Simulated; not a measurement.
# What PBE and CCSD(T) cost for C2H5Ge

C2H5Ge (SMILES C=[CH][GeH2]) has 8 atoms, and is taken here as neutral and with spin multiplicity 4, which need not be its ground state. A run at the CCSD(T)/cc-pVDZ level (80 basis functions) needed 73 s, on 1 thread of an Arm Neoverse V2. Every run below took under five minutes.

Neighbour distances: Ge–C 1.92 Å, C–C 1.33 Å, Ge–H 1.54 Å, C–H 1.09 Å. Single points, computed with an electronic-structure code. Settings: cc-pVDZ (80 functions); unrestricted. Each one ran with 1 thread of an Arm Neoverse V2.

| Method | Energy (hartree) | Correlation energy (hartree) | Wall time | Notes |
| --- | --- | --- | --- | --- |
| PBE | −2155.50550 | – | 11 s |  |
| SVWN5 | −2152.00825 | – | 6.9 s |  |
| r²SCAN | −2155.88885 | – | 29 s |  |
| HF | −2153.78917 | – | 5.7 s |  |
| B3LYP | −2155.98937 | – | 16 s |  |
| PBE0 | −2155.58504 | – | 16 s |  |
| ωB97M-V | −2155.76720 | – | 2.0 min |  |
| B2PLYP | −2155.43019 | – | 17 s | 11 frozen orbitals |
| MP2 | −2154.11053 | −0.32137 | 5.4 s | 11 frozen orbitals |
| RPA@PBE | −2154.35825 | −0.60284 | 20 s | 11 frozen orbitals |
| CCSD(T) | −2154.17091 | −0.38175 | 73 s | 11 frozen orbitals |

No ratio to PBE is drawn for the higher levels, because of different settings or searches for a lower state. MP2 gives 84 % of the correlation energy of CCSD(T).

The CCSD(T) run was launched with `dft run in.yaml --threads 1 --pin off --max-ram 2610MiB --events-out events.jsonl --progress --plain --runs-dir runs`.

Each time is the wall time of a single run on a host shared with other jobs, which makes it rough. The times of the program are those of a development build of December 2026. Unless noted, its times include a search for a lower state from other starts. The results hold for the settings shown, and need not be converged.
